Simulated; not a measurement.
# The cost of calculations on AgGaSeS

The system is a crystal of composition AgGaSeS. A run at the HSE06 level (8 atoms, 4×4×4 k mesh) finished in 5.5 min, on 4 threads of an Arm Neoverse V1. Every run below took under ten minutes.

Cell: 8 atoms, space group Cc, edges of 5.881, 5.881 and 6.714 Å, angles of 115.3°, 115.3° and 90.1°, 23.10 Å³ per atom. Single points with forces and stress, run with an electronic-structure code. Settings: no spin polarisation.
- PBE (plane waves to 420 eV with PAW; 6×6×6 mesh; also bands on a path and fields on a grid): 34 s on 4 threads of an Arm Neoverse V1; gap 0.72 eV, pressure 2.0 GPa, largest force 0.237 eV/Å
- r²SCAN (plane waves to 500 eV with PAW; 4×4×4 mesh): 22 s on 2 threads of an Arm Neoverse V2; gap 1.19 eV, pressure 0.0 GPa, largest force 0.007 eV/Å
- HSE06 (plane waves to 420 eV with PAW; 4×4×4 mesh; also bands on a path and fields on a grid): 5.5 min on 4 threads of an Arm Neoverse V1; gap 1.80 eV, pressure 0.6 GPa, largest force 0.050 eV/Å
- PBE0 (plane waves to 420 eV with PAW; 4×4×4 mesh; also bands on a path): 5.2 min on 4 threads of an Arm Neoverse V1; gap 2.43 eV, pressure 0.5 GPa, largest force 0.070 eV/Å

No ratio to PBE is drawn for r²SCAN, HSE06 or PBE0, since the runs differ in hardware or settings.

Starting cell: 8 atoms, space group Cc, edges of 5.911, 5.911 and 6.819 Å, angles of 115°, 115° and 90.1°, 23.84 Å³ per atom. Relaxation of cell and atoms, run with an electronic-structure code. Settings: plane waves to 500 eV with PAW; a 4×4×4 k mesh; no spin polarisation. r²SCAN took 62 s on 4 threads of an Arm Neoverse V1. Result: relaxed volume 23.10 Å³/atom, gap 1.19 eV.

The HSE06 run was launched with `dft run input.yaml --threads 4 --pin off --max-ram 5529MiB --backend cpu --events-out ev --progress --plain --runs-dir out`.

Times are wall-clock times, each measured once on a host shared with other jobs, which makes it rough. The times of the program are those of a development build of December 2026. Gaps are read on the k mesh, which can miss the band edges. Results belong to these settings; their convergence is not shown here.
